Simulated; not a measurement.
# What PBE and RPA@PBE cost for Au5H9

Au5H9 has 14 atoms, and is taken here with a charge of +1 and with spin multiplicity 2. A run at the RPA@PBE/def2-TZVP level (254 basis functions) took 35 s, on 4 threads of an Arm Neoverse V2, building on an earlier run. Every run below took under a minute.

Neighbour distances: Au–Au 2.74 to 2.77 Å, Au–H 1.60 to 1.87 Å. Single points, computed with an electronic-structure code. Settings: def2-TZVP (254 functions); unrestricted; no search from other starts; core potential; started from an earlier run. Hardware for each run: 4 threads of an Arm Neoverse V2.

| Method | Energy (hartree) | Correlation energy (hartree) | Wall time | Notes |
| --- | --- | --- | --- | --- |
| PBE-D4 | −684.06489 | – | 9.5 s | also forces |
| B97M-V | −683.77360 | – | 45 s |  |
| r²SCAN-D4 | −684.16220 | – | 18 s |  |
| BHLYP-D4 | −683.12974 | – | 18 s |  |
| PBE0-D4 | −683.82332 | – | 23 s |  |
| PBE-QIDH | −682.86089 | – | 33 s | no frozen orbitals |
| MP2 | −681.21493 | −2.34521 | 24 s | no frozen orbitals |
| RPA@PBE | −681.79548 | −3.06088 | 35 s | no frozen orbitals |

No ratio to PBE-D4 is drawn for the higher levels, since the runs differ in settings.

The RPA@PBE run was launched with `dft run in.yaml --threads 4 --pin off --events-out ev --progress --plain --max-ram 4787MiB`.

Times are wall-clock times, each measured once on a host shared with other jobs, which makes it rough. The program was a development build of December 2026, and later builds may differ in speed. Results belong to these settings; their convergence is not shown here.
